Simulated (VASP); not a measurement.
# What LDA and r²SCAN cost for As5

The system is a slab of composition As5. A run at the r²SCAN level (5 atoms, 5×6×1 k mesh) took 93 s in VASP, with 1 MPI rank on an Intel Xeon 6975P-C (Granite Rapids). Every run below took under five minutes.

Cell: 5 atoms, edges of 3.824, 3.824 and 18.244 Å, angles of 90°, 90° and 60°. Single point with forces and stress, run with VASP 6.6.1. Settings: plane waves to 520 eV with PAW (As); a 5×5×1 k mesh; no spin polarisation. LDA took 32 s with 1 MPI rank on an Intel Xeon 6975P-C (Granite Rapids). Result: no gap, largest force 0.387 eV/Å.

A busy host probably lengthened the run of LDA.

Another structure of this composition: 5 atoms, edges of 3.824, 2.704 and 19.647 Å, angles of 90°. Single point with forces and stress, run with VASP 6.6.1. Settings: plane waves to 440 eV with PAW (As); a 5×6×1 k mesh; no spin polarisation. r²SCAN took 93 s with 1 MPI rank on an Intel Xeon 6975P-C (Granite Rapids). Result: no gap, largest force 1.110 eV/Å.

The forces show that the atoms are well away from equilibrium. The time of r²SCAN includes a first step with PBE, which took 20 s.

Each step of the r²SCAN run was launched with `mpirun -np 1 vasp_std > vasp.out`.

Times are wall-clock times, each measured once on a host shared with other jobs, which makes it rough. The results hold for the settings shown, and need not be converged.
